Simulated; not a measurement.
# The cost of calculations on LiIrB

The system is a crystal of composition LiIrB. A relaxation of cell and atoms at the r²SCAN level (12 atoms, 4×4×4 k mesh) took 2.9 min, on 2 threads of an Intel Xeon Platinum 8259CL (Cascade Lake), building on an earlier run. Every run below took under five minutes.

Starting cell: 12 atoms, space group Fddd, edges of 5.565, 5.565 and 6.128 Å, angles of 106.3°, 106.3° and 112.5°, 12.62 Å³ per atom. Relaxation of cell and atoms, computed with an electronic-structure code. Further output: DOS, Bader charges, populations and fields on a grid. Settings: plane waves to 500 eV with PAW; a 4×4×4 k mesh; no spin polarisation; started from an earlier run. r²SCAN took 2.9 min on 2 threads of an Intel Xeon Platinum 8259CL (Cascade Lake). Result: relaxed volume 12.25 Å³/atom, no gap.

Starting cell: 12 atoms, space group Fddd, edges of 6.963, 6.067 and 5.527 Å, angles of 73.7°, 56.7° and 49.6°, 12.30 Å³ per atom. Relaxation of cell and atoms, computed with an electronic-structure code. Settings: plane waves to 420 eV with PAW; an 8×8×8 k mesh; no spin polarisation. PBE took 96 s on 1 thread of an Intel Xeon 6975P-C (Granite Rapids). Result: relaxed volume 12.43 Å³/atom, no gap.

The r²SCAN run was launched with `dft run input.yaml --threads 2 --pin off --max-ram 3584MiB --backend cpu --events-out ev --progress --plain --runs-dir out`.

Each time is the wall time of a single run on a host shared with other jobs, which makes it rough. The times of the program are those of a development build of December 2026. Results belong to these settings; their convergence is not shown here.
